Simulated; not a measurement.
# How long does PBE0 take for C10H12B2Ru?

C10H12B2Ru has 25 atoms, and is taken here with a charge of −1 and with spin multiplicity 2. A run at the PBE0-D4/def2-SVP level (259 basis functions) needed 56 s, on 4 threads of an Arm Neoverse V2.

Neighbour distances include: Ru–C 2.14 to 2.23 Å, Ru–B 2.67 Å, C–C 1.43 to 1.46 Å, B–C 1.53 Å. Single points, computed with an electronic-structure code. Settings: def2-SVP (259 functions); unrestricted; no search from other starts; core potential. Each run used 4 threads of an Arm Neoverse V2.

| Method | Energy (hartree) | Wall time | Notes |
| --- | --- | --- | --- |
| PBE-D4 | −532.07489 | 16 s | started from an earlier run |
| r²SCAN-D4 | −532.38709 | 50 s | started from an earlier run |
| PBE0-D4 | −532.08076 | 56 s |  |

No ratio to PBE-D4 is drawn for r²SCAN-D4 or PBE0-D4, because of different settings or a start from an earlier run. The highest filled level lies above zero in at least one run, where the extra charge is then held only by the finite basis.

The PBE0-D4 run was launched with `dft run in.yaml --threads 4 --pin off --events-out ev --progress --plain --max-ram 6963MiB`.

Each time is the wall time of a single run on a shared host, where other jobs can slow it. The times of the program are those of a development build of December 2026. The results hold for the settings shown, and need not be converged.
